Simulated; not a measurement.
The cost of calculations on C3H8AlGeN

C3H8AlGeN has 14 atoms, and is taken here as neutral and with spin multiplicity 1. A run at the r²SCAN-D4/def2-SVP level (146 basis functions) needed 4.5 s, on 2 threads of an Intel Xeon at 2.7 GHz. Every run below took under ten seconds.

Neighbour distances include: Ge–C 1.98 Å, Al–C 1.98 to 2.35 Å, C–N 1.15 Å, C–C 1.42 Å. Single points, computed with an electronic-structure code. Each run used 2 threads of an Intel Xeon at 2.7 GHz.

Method     Basis                     Energy (hartree)  HOMO–LUMO gap (eV)  Wall time  Notes
r²SCAN-D4  def2-SVP (146 functions)  −2492.68961       5.42                4.5 s      no search from other starts
HF         STO-3G (55 functions)     −2461.40503       –                   0.96 s

No ratio is drawn from the two times, since the runs differ in settings.

The r²SCAN-D4/def2-SVP run was launched with:
    dft run input.yaml --threads 2 --pin off --max-ram 5220MiB --events-out events.jsonl --progress --plain --runs-dir runs

Times are wall-clock times, each measured once on a host shared with other jobs, which makes it rough. The program was a development build of December 2026, and later builds may differ in speed. Unless noted, its times include a search for a lower state from other starts. Results belong to these settings; their convergence is not shown here.
